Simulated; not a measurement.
# GeBr2Cl2: results and run times by method

GeBr2Cl2 has 5 atoms, and is taken here as neutral and with spin multiplicity 3, which need not be its ground state. A run at the CCSD(T)/def2-SVP level (132 basis functions) needed 2.9 min, on 2 threads of an Arm Neoverse V1. Every run below took under five minutes.

Neighbour distances: Br–Br 2.91 Å, Ge–Br 2.44 to 2.81 Å, Ge–Cl 2.17 to 2.19 Å. Single points, run with an electronic-structure code. Settings: unrestricted. Hardware for each run: 2 threads of an Arm Neoverse V1.

| Method | Basis | Energy (hartree) | Correlation energy (hartree) | Wall time | Notes |
| --- | --- | --- | --- | --- | --- |
| MP2 | def2-TZVPP (228 functions) | −8140.44000 | −1.14275 | 43 s | 37 frozen orbitals |
| CCSD(T) | def2-SVP (132 functions) | −8139.05192 | −0.97006 | 2.9 min | 37 frozen orbitals |

No ratio is drawn from the two times, since the runs differ in settings.

The CCSD(T)/def2-SVP run was launched with `dft run input.yaml --threads 2 --pin off --max-ram 6090MiB --events-out events.jsonl --progress --plain --runs-dir runs`.

Each time is the wall time of a single run on a host shared with other jobs, which makes it rough. The times of the program are those of a development build of December 2026. Unless noted, its times include a search for a lower state from other starts. The results hold for the settings shown, and need not be converged.
